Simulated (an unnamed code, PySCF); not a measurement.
# C6H4S at 6 levels of theory: results, times and hardware

C6H4S (SMILES C#CC(=C=S)C=C) has 11 atoms, and is taken here as neutral and with spin multiplicity 1. A run at the CCSD(T)/def2-SVP level (122 basis functions) finished in 24 s in the unnamed code, on 2 threads of an Arm Neoverse V1.

Neighbour distances: C–S 1.55 Å, C–C 1.20 to 1.46 Å, C–H 1.05 to 1.08 Å. NMR calculations, computed with PySCF 2.14.0 (with in-house routines). Settings: density fitting. Each run used 1 thread of an Arm Neoverse V1.
- BLYP (pcSseg-1, 146 functions): mean C shielding 41.3 ppm, mean H shielding 26.53 ppm, HOMO–LUMO gap 1.75 eV
- PBE0 (pcSseg-1, 146 functions): mean C shielding 49.8 ppm, mean H shielding 26.27 ppm, HOMO–LUMO gap 3.60 eV
- ωB97X (Sadlej pVTZ, 212 functions; also field gradients): mean C shielding 69.2 ppm, mean H shielding 26.41 ppm, HOMO–LUMO gap 7.81 eV

Another geometry was used too. Neighbour distances: C–S 1.55 Å, C–C 1.21 to 1.47 Å, C–H 1.07 to 1.09 Å. Single points, computed with the unnamed code. Each run used 2 threads of an Arm Neoverse V1.
- MP2 (def2-TZVPP, 284 functions; 11 frozen orbitals): 13 s; energy −628.11517 hartree, correlation energy −1.09219 hartree
- CCSD(T) (def2-SVP, 122 functions; 11 frozen orbitals): 24 s; energy −627.61044 hartree, correlation energy −0.98187 hartree

No ratio is drawn from the two times, since the runs differ in settings.

Neighbour distances: C–S 1.55 Å, C–C 1.20 to 1.46 Å, C–H 1.05 to 1.08 Å. Single point, computed with the unnamed code. Settings: def2-SVP (122 functions); no search from other starts. r²SCAN-D4 took 2.6 s on 2 threads of an Arm Neoverse V1. Result: energy −628.63674 hartree.

The CCSD(T)/def2-SVP run was launched with `dft run input.yaml --threads 2 --pin off --max-ram 4350MiB --events-out events.jsonl --progress --plain --runs-dir runs`.

Each time is the wall time of a single run on a host shared with other jobs, which makes it rough. The times of the unnamed code are those of a development build of December 2026. Unless noted, its times include a search for a lower state from other starts. The results hold for the settings shown, and need not be converged.
